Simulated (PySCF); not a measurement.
# ScAlH8O2: results and run times by method

ScAlH8O2 has 12 atoms, and is taken here with a charge of +2 and with spin multiplicity 1. An NMR calculation at the PBE0/pcSseg-1 level (143 basis functions) took 28 s in PySCF, on 1 thread of an Arm Neoverse N1. Every run below took under a minute.

Neighbour distances: Al–O 1.93 Å, Sc–H 1.72 Å, Al–H 1.57 Å, O–H 0.97 Å. No bond of normal length joins ScH2 and AlH6O2, which come within 33.01 Å. NMR calculations with field gradients and a triplet excitation, run with PySCF 2.14.0 (with in-house routines). Settings: pcSseg-1 (143 functions); density fitting. Hardware for each run: 1 thread of an Arm Neoverse N1.
- OPBE (continuum solvent, acetonitrile): 26 s; mean H shielding 25.70 ppm, HOMO–LUMO gap 3.17 eV
- PBE0: 28 s; mean H shielding 25.53 ppm, HOMO–LUMO gap 4.55 eV

No cost ratio is given, since the runs differ in settings.

Times are wall-clock times, each measured once on a host shared with other jobs, which makes it rough. Results belong to these settings; their convergence is not shown here.
